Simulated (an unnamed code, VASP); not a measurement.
# The cost of calculations on MgPb2P2

The system is a crystal of composition MgPb2P2. A relaxation of cell and atoms at the r²SCAN+rVV10 level (10 atoms, 6×6×2 k mesh) finished in 3.5 h in VASP, with 1 MPI rank on an Intel Xeon.

Starting cell: 10 atoms, space group P6_3/mmc, edges of 4.243, 4.243 and 17.744 Å, angles of 90°, 90° and 120°, 27.67 Å³ per atom. Relaxation of cell and atoms, computed with VASP 6.6.1. Settings: plane waves to 660 eV with PAW (Mg, P, Pb_d); a 6×6×2 k mesh; no spin polarisation. r²SCAN+rVV10 took 3.5 h with 1 MPI rank on an Intel Xeon. Result: relaxed volume 27.88 Å³/atom, no gap.

The time of r²SCAN+rVV10 includes a first relaxation with PBE, which took 43 min.

Starting cell: 10 atoms, space group P6_3/mmc, edges of 4.301, 4.301 and 18.365 Å, angles of 90°, 90° and 120°, 29.43 Å³ per atom. Relaxation of cell and atoms, computed with the unnamed code. Settings: plane waves to 420 eV with PAW; a 6×6×2 k mesh; no spin polarisation; PBEsol. Result: relaxed volume 27.67 Å³/atom, no gap.

Each step of the r²SCAN+rVV10 run was launched with `mpirun -np 1 vasp_std > vasp.out`.

Each time is the wall time of a single run on a host shared with other jobs, which makes it rough. The unnamed code was a development build of December 2026. Results belong to these settings; their convergence is not shown here.
